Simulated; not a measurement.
# How long does r²SCAN take for CH3OSb?

CH3OSb (SMILES C[O+]=[Sb-]) has 6 atoms, and is taken here as neutral and with spin multiplicity 1. A run at the r²SCAN-D4/def2-SVP level (69 basis functions) needed 1.6 s, on 2 threads of an Intel Xeon at 2.7 GHz. Every run below took under ten seconds.

Neighbour distances: Sb–O 2.00 Å, C–O 1.39 Å, C–H 1.09 Å. Single points, computed with an electronic-structure code. Hardware for each run: 2 threads of an Intel Xeon at 2.7 GHz.
- r²SCAN-D4 (def2-SVP, 69 functions; no search from other starts; core potential): 1.6 s; energy −355.24891 hartree
- HF (STO-3G, 40 functions): 0.66 s; energy −6364.27316 hartree

No ratio is drawn from the two times, since the runs differ in settings.

The r²SCAN-D4/def2-SVP run was launched with `dft run input.yaml --threads 2 --pin off --max-ram 4350MiB --events-out events.jsonl --progress --plain --runs-dir runs`.

Each time is the wall time of a single run on a shared host, where other jobs can slow it. The program was a development build of December 2026, and later builds may differ in speed. Unless noted, its times include a search for a lower state from other starts. Results belong to these settings; their convergence is not shown here.
